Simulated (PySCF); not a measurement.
# The cost of calculations on C4H4F2

C4H4F2 (SMILES FC1(F)C=CC1) has 10 atoms, and is taken here as neutral and with spin multiplicity 1. A run at the CCSD/cc-pVDZ level (104 basis functions) took 41 s in PySCF, on 1 thread of an Intel Xeon at 2.7 GHz.

Neighbour distances: C–F 1.35 Å, C–C 1.33 to 1.55 Å, C–H 1.08 to 1.09 Å. Single points, computed with PySCF 2.14.0. Each run used 1 thread of an Intel Xeon at 2.7 GHz.
- SVWN5 (def2-SVP, 104 functions; also forces): 35 s; energy −351.51221 hartree, HOMO–LUMO gap 5.41 eV, dipole 2.19 D
- HF (def2-SVP, 104 functions; also forces): 12 s; energy −352.34503 hartree, HOMO–LUMO gap 14.51 eV, dipole 2.88 D
- B3LYP (6-31G*, 98 functions; Cartesian functions; also forces): 42 s; energy −354.44911 hartree, HOMO–LUMO gap 7.40 eV, dipole 2.24 D
- PBE0 (def2-SVP, 104 functions; also forces): 55 s; energy −353.82237 hartree, HOMO–LUMO gap 7.79 eV, dipole 2.38 D
- CCSD (cc-pVDZ, 104 functions; 6 frozen orbitals): 41 s; energy −353.57176 hartree, correlation energy −0.93039 hartree

At the same numerical settings on the same kind of machine, PBE0/def2-SVP took about 1.6 times as long as SVWN5/def2-SVP. No ratio to SVWN5/def2-SVP is drawn for B3LYP/6-31G* or CCSD/cc-pVDZ, since the runs differ in settings.

The CCSD/cc-pVDZ run was launched with `OMP_NUM_THREADS=1 python job.py`.

Each time is the wall time of a single run on a shared host, where other jobs can slow it. The results hold for the settings shown, and need not be converged.
